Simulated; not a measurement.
# Cu3F3: results and run times by method

Cu3F3 has 6 atoms, and is taken here as neutral and with spin multiplicity 5, which need not be its ground state. A run at the CCSD(T)/def2-SVP level (135 basis functions) needed 2.1 min, on 4 threads of an Arm Neoverse V1, building on an earlier run. Every run below took under five minutes.

Neighbour distances: Cu–Cu 2.79 Å, Cu–F 1.84 to 2.05 Å. Single points, run with an electronic-structure code. Settings: unrestricted; no search from other starts. Each run used 4 threads of an Arm Neoverse V1.

| Method | Basis | Energy (hartree) | Correlation energy (hartree) | Wall time | Notes |
| --- | --- | --- | --- | --- | --- |
| LDA | def2-TZVP (228 functions) | −5211.04214 | – | 4.4 s | started from an earlier run |
| PBE-D4 | def2-TZVP (228 functions) | −5220.21574 | – | 8.5 s | started from an earlier run |
| r²SCAN-D4 | def2-TZVP (228 functions) | −5221.08097 | – | 19 s | started from an earlier run |
| HF | 6-31G (108 functions) | −5214.40581 | – | 5.5 s |  |
| B3LYP-D4 | 6-31G (108 functions) | −5220.30789 | – | 13 s |  |
| HSE06-D4 | def2-TZVP (228 functions) | −5220.16308 | – | 22 s | started from an earlier run |
| PBE0-D4 | def2-TZVP (228 functions) | −5220.18320 | – | 21 s | started from an earlier run |
| MP2 | def2-TZVP (228 functions) | −5217.19378 | −1.83151 | 22 s | 30 frozen orbitals; started from an earlier run |
| CCSD(T) | def2-SVP (135 functions) | −5215.59904 | −1.29574 | 2.1 min | 30 frozen orbitals; started from an earlier run |

On like hardware and at like settings, B3LYP-D4/6-31G took about 2.4 times as long as HF/6-31G. No ratio to HF/6-31G is drawn for the other higher levels, since the runs differ in settings. ⟨S²⟩ of the unrestricted determinant reaches 6.62, against 6.00 for a pure spin state.

The CCSD(T)/def2-SVP run was launched with `dft run in.yaml --threads 4 --pin off --events-out ev --progress --plain --max-ram 4787MiB`.

Each time is the wall time of a single run on a shared host, where other jobs can slow it. The program was a development build of December 2026, and later builds may differ in speed. Results belong to these settings; their convergence is not shown here.
